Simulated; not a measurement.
How long does PBE0 take for C2H6BeS2?

C2H6BeS2 has 11 atoms, and is taken here with a charge of −1 and with spin multiplicity 2. A run at the PBE0-D4/def2-TZVPD level (242 basis functions) took 30 s, on 2 threads of an Arm Neoverse V2, building on an earlier run.

Neighbour distances: C–S 1.85 Å, Be–S 1.90 Å, C–H 1.11 Å. Single points, run with an electronic-structure code. Settings: def2-TZVPD (242 functions); unrestricted; no search from other starts; started from an earlier run. Each one ran with 2 threads of an Arm Neoverse V2.

Method     Energy (hartree)  Wall time
PBE-D4     −890.59107        13 s
r²SCAN-D4  −890.95180        45 s
PBE0-D4    −890.66851        30 s

No ratio to PBE-D4 is drawn for r²SCAN-D4 or PBE0-D4, because of a start from an earlier run. The highest filled level lies above zero in at least one run, where the extra charge is then held only by the finite basis.

The PBE0-D4 run was launched with:
    dft run in.yaml --threads 2 --pin off --events-out ev --progress --plain --max-ram 4352MiB

Each time is the wall time of a single run on a shared host, where other jobs can slow it. The times of the program are those of a development build of December 2026. The results hold for the settings shown, and need not be converged.
